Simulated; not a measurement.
# ScInTeSe at 2 levels of theory: results, times and hardware

The system is a crystal of composition ScInTeSe. A run at the r²SCAN level (8 atoms, 12×12×2 k mesh) finished in 93 s, on 1 thread of an Intel Xeon at 2.7 GHz. Every run below took under five minutes.

Cell: 8 atoms, space group P6_3mc, edges of 4.064, 4.064 and 15.895 Å, angles of 90°, 90° and 120°, 28.43 Å³ per atom. Single points with forces and stress, computed with an electronic-structure code. Settings: no spin polarisation. Each one ran with 1 thread of an Intel Xeon at 2.7 GHz.
- PBE (plane waves to 420 eV with PAW; 6×6×2 mesh): 19 s; no gap, pressure 0.0 GPa, largest force 0.016 eV/Å
- r²SCAN (plane waves to 500 eV with PAW; 12×12×2 mesh): 93 s; gap 0.17 eV, pressure −0.5 GPa, largest force 0.050 eV/Å

No ratio is drawn from the two times, since the runs differ in settings.

The r²SCAN run was launched with `dft run input.yaml --threads 1 --pin off --max-ram 2560MiB --backend cpu --events-out ev --progress --plain --runs-dir out`.

Each time is the wall time of a single run on a shared host, where other jobs can slow it. The times of the program are those of a development build of December 2026. Gaps are read on the k mesh, which can miss the band edges. The results hold for the settings shown, and need not be converged.
